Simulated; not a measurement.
# CH2AlPSn at 2 levels of theory: results, times and hardware

CH2AlPSn has 6 atoms, and is taken here as neutral and with spin multiplicity 1. A run at the r²SCAN-D4/def2-SVP level (86 basis functions) took 2.9 s, on 1 thread of an Arm Neoverse V2. Every run below took under ten seconds.

Neighbour distances include: Sn–P 2.68 Å, Al–Sn 2.61 Å, C–P 1.62 Å, Al–C 1.98 Å. Single points, computed with an electronic-structure code. Each one ran with 1 thread of an Arm Neoverse V2.
- r²SCAN-D4 (def2-SVP, 86 functions; no search from other starts; core potential): 2.9 s; energy −837.11750 hartree
- HF (STO-3G, 52 functions): 0.70 s; energy −6577.66576 hartree

No ratio is drawn from the two times, since the runs differ in settings.

The r²SCAN-D4/def2-SVP run was launched with `dft run input.yaml --threads 1 --pin off --max-ram 2610MiB --events-out events.jsonl --progress --plain --runs-dir runs`.

Each time is the wall time of a single run on a shared host, where other jobs can slow it. The program was a development build of December 2026, and later builds may differ in speed. Unless noted, its times include a search for a lower state from other starts. Results belong to these settings; their convergence is not shown here.
